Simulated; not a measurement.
# CH3LiN: results and run times by method

CH3LiN (SMILES [Li][NH][CH2]) has 6 atoms, and is taken here as neutral and with spin multiplicity 2. A run at the CCSD(T)/def2-TZVPP level (123 basis functions) needed 28 s, on 2 threads of an Arm Neoverse V2. Every run below took under a minute.

Neighbour distances: C–N 1.29 Å, Li–N 1.92 Å, N–H 1.02 Å, C–H 1.09 Å. Single points, run with an electronic-structure code. Settings: def2-TZVPP (123 functions); unrestricted. Each run used 2 threads of an Arm Neoverse V2.
- PBE-D4: 4.1 s; energy −102.03885 hartree
- r²SCAN-D4: 8.0 s; energy −102.11514 hartree
- B3LYP-D4: 4.1 s; energy −102.19349 hartree
- PBE0-D4: 4.7 s; energy −102.04248 hartree
- ωB97M-V: 22 s; energy −102.11275 hartree
- CCSD(T) (2 frozen orbitals): 28 s; energy −101.96148 hartree, correlation energy −0.44243 hartree

No ratio to PBE-D4 is drawn for the higher levels, because of different settings or searches for a lower state.

The CCSD(T) run was launched with `dft run in.yaml --threads 2 --pin off --events-out ev --progress --plain --max-ram 4352MiB`.

Times are wall-clock times, each measured once on a shared host, where other jobs can slow it. The program was a development build of December 2026, and later builds may differ in speed. Unless noted, its times include a search for a lower state from other starts. The results hold for the settings shown, and need not be converged.
